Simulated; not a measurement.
# How long does PBE0 take for Ba2Se2?

Ba2Se2 has 4 atoms, and is taken here with a charge of +1 and with spin multiplicity 2. A run at the PBE0-D4/def2-TZVP level (176 basis functions) needed 21 s, on 4 threads of an Arm Neoverse V1. Every run below took under a minute.

Neighbour distances: Ba–Ba 4.13 Å, Ba–Se 2.94 Å. Single points, computed with an electronic-structure code. Settings: def2-TZVP (176 functions); unrestricted; no search from other starts; core potential. Each one ran with 4 threads of an Arm Neoverse V1.
- PBE-D4 (started from an earlier run): 13 s; energy −4853.40890 hartree
- r²SCAN-D4 (started from an earlier run): 31 s; energy −4854.09113 hartree
- PBE0-D4: 21 s; energy −4853.51854 hartree

No ratio to PBE-D4 is drawn for r²SCAN-D4 or PBE0-D4, because of different settings or a start from an earlier run.

The PBE0-D4 run was launched with `dft run in.yaml --threads 4 --pin off --events-out ev --progress --plain --max-ram 4787MiB`.

Each time is the wall time of a single run on a shared host, where other jobs can slow it. The times of the program are those of a development build of December 2026. Results belong to these settings; their convergence is not shown here.
